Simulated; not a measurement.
# The cost of calculations on C2H5AlBClNa

C2H5AlBClNa has 11 atoms, and is taken here with a charge of +1 and with spin multiplicity 1. A run at the PBE0-D4/def2-SVP level (118 basis functions) took 2.7 s, on 1 thread of an AMD EPYC 9R45 (Zen 5). Every run below took under ten seconds.

Neighbour distances include: Al–Cl 2.11 Å, Al–C 2.14 Å, Al–B 1.98 Å, B–C 1.47 to 1.56 Å. No bond of normal length joins C2H5AlBCl and Na, which come within 3.39 Å. Single point with forces, run with an electronic-structure code. Settings: def2-SVP (118 functions). PBE0-D4 took 2.7 s on 1 thread of an AMD EPYC 9R45 (Zen 5). Result: energy −967.96707 hartree.

Another geometry was used too. Neighbour distances include: Al–Cl 2.10 Å, Al–C 2.15 Å, Al–B 1.97 Å, B–C 1.47 to 1.56 Å. No bond of normal length joins C2H5AlBCl and Na, which come within 3.40 Å. Single point with forces, computed with an electronic-structure code. Settings: def2-SVP (118 functions). CAM-B3LYP-D4 took 2.8 s on 1 thread of an AMD EPYC 9R45 (Zen 5). Result: energy −968.39173 hartree.

The PBE0-D4 run was launched with `dft run input.yaml --threads 1 --pin off --max-ram 2560MiB --backend cpu --events-out ev --progress --plain --runs-dir out`.

Each time is the wall time of a single run on a shared host, where other jobs can slow it. The times of the program are those of a development build of December 2026. Unless noted, its times include a search for a lower state from other starts. Results belong to these settings; their convergence is not shown here.
